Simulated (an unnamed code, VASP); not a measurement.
The cost of calculations on BeTeSe4

The system is a crystal of composition BeTeSe4. A relaxation of cell and atoms at the r²SCAN+rVV10 level (6 atoms, 6×6×6 k mesh) finished in 2.9 min in the unnamed code, on 2 threads of an Intel Xeon 6975P-C (Granite Rapids).

Starting cell: 6 atoms, space group I222, edges of 6.181 Å, angles of 122°, 113.7° and 93.9°, 28.48 Å³ per atom. Relaxation of cell and atoms, computed with the unnamed code. Settings: plane waves to 500 eV with PAW; a 6×6×6 k mesh; no spin polarisation. r²SCAN+rVV10 took 2.9 min on 2 threads of an Intel Xeon 6975P-C (Granite Rapids). Result: relaxed volume 28.81 Å³/atom, gap 0.56 eV.

The cell is the same as at the start above. Single point with forces and stress, computed with VASP 6.6.1. Settings: plane waves to 600 eV with PAW (Be, Se, Te); a 6×6×6 k mesh; no spin polarisation; PBEsol. Result: gap 0.04 eV, pressure 0.1 GPa, largest force 0.037 eV/Å.

The r²SCAN+rVV10 run was launched with:
    dft run input.yaml --threads 2 --pin off --max-ram 2211MiB --backend cpu --events-out ev --progress --plain --runs-dir out

Each time is the wall time of a single run on a host shared with other jobs, which makes it rough. The times of the unnamed code are those of a development build of December 2026. Gaps are read on the k mesh, which can miss the band edges. The results hold for the settings shown, and need not be converged.
